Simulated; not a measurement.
# BSi2H5F2 at 11 levels of theory: results, times and hardware

BSi2H5F2 (SMILES B[Si](F)(F)[SiH3]) has 10 atoms, and is taken here as neutral and with spin multiplicity 1. A run at the CCSD(T)/def2-TZVPP level (247 basis functions) took 2.3 min, on 4 threads of an Arm Neoverse V2. Every run below took under five minutes.

Neighbour distances include: Si–Si 2.36 Å, Si–F 1.60 Å, B–Si 2.01 Å, Si–H 1.49 Å. Single points, run with an electronic-structure code. Hardware for each run: 4 threads of an Arm Neoverse V2.

| Method | Basis | Energy (hartree) | Correlation energy (hartree) | HOMO–LUMO gap (eV) | Dipole (D) | Wall time | Notes |
| --- | --- | --- | --- | --- | --- | --- | --- |
| LDA | def2-TZVPP (247 functions) | −802.81018 | – | 2.49 | – | 1.2 s |  |
| revPBE-D4 | def2-TZVPP (247 functions) | −806.54537 | – | 2.75 | – | 2.0 s |  |
| B97M-V | def2-TZVPP (247 functions) | −806.52111 | – | 3.18 | – | 11 s |  |
| r²SCAN-D4 | def2-TZVPP (247 functions) | −806.57611 | – | 3.23 | 1.60 | 4.9 s | also forces |
| CAM-B3LYP-D4 | def2-TZVPP (247 functions) | −806.68785 | – | 7.25 | – | 3.5 s |  |
| HSE06-D4 | def2-TZVPP (247 functions) | −806.23486 | – | 4.05 | – | 3.3 s |  |
| PBE0-D4 | def2-TZVPP (247 functions) | −806.25887 | – | 4.82 | – | 2.9 s |  |
| PBE-QIDH | def2-TZVPP (247 functions) | −806.05701 | – | – | – | 6.0 s | 13 frozen orbitals |
| MP2 | def2-QZVPP (461 functions) | −805.49475 | −0.90815 | – | – | 19 s | 13 frozen orbitals |
| RPA@PBE | def2-TZVPP (247 functions) | −805.88483 | −1.39813 | – | – | 5.0 s | 13 frozen orbitals |
| CCSD(T) | def2-TZVPP (247 functions) | −805.46707 | −0.90966 | – | – | 2.3 min | 13 frozen orbitals |

At the same numerical settings on the same kind of machine, PBE-QIDH/def2-TZVPP took about 4.8 times as long as LDA/def2-TZVPP, RPA@PBE/def2-TZVPP about 4.0 times and CCSD(T)/def2-TZVPP about 110 times. No ratio to LDA/def2-TZVPP is drawn for r²SCAN-D4/def2-TZVPP or MP2/def2-QZVPP, since the runs differ in settings.

Times are wall-clock times, each measured once on a shared host, where other jobs can slow it. The program was a development build of December 2026, and later builds may differ in speed. Unless noted, its times include a search for a lower state from other starts. Results belong to these settings; their convergence is not shown here.
